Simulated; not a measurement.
# The cost of calculations on Mo31S63Br

The system is a supercell of composition Mo31S63Br with a charge of −1 per cell. A run at the HSE06 level (95 atoms, 1×1×1 shifted k mesh) finished in 44 s, on one NVIDIA H100 GPU and 4 threads of an AMD EPYC 7R13 (Zen 3), building on an earlier run. Every run below took under a minute.

Cell: 95 atoms, edges of 12.489, 12.489 and 12.083 Å, angles of 90°, 90° and 120°, 17.18 Å³ per atom. Single points with forces, run with an electronic-structure code. Settings: no spin polarisation. Each run used one NVIDIA H100 GPU and 4 threads of an AMD EPYC 7R13 (Zen 3).

| Method | Basis | k mesh | Gap (eV) | Largest force (eV/Å) | Wall time | Notes |
| --- | --- | --- | --- | --- | --- | --- |
| PBE | PAW (an earlier set), 420 eV | 2×2×2 shifted | 0.22 | 0.140 | 21 s | started from an earlier run; also populations and analysis of states |
| r²SCAN | PAW (an earlier set), 500 eV | 1×1×1 shifted | 0.27 | 0.225 | 7.4 s |  |
| HSE06 | PAW (an earlier set), 420 eV | 1×1×1 shifted | 0.61 | 0.594 | 44 s | started from an earlier run; also populations and analysis of states |

No ratio to PBE is drawn for r²SCAN or HSE06, since the runs differ in settings.

Times are wall-clock times, each measured once on a host shared with other jobs, which makes it rough. Other jobs may have used the GPU too. The times of the program are those of a development build of December 2026. Gaps lie between the cell's highest filled and lowest empty level on the k mesh. Results belong to these settings; their convergence is not shown here.
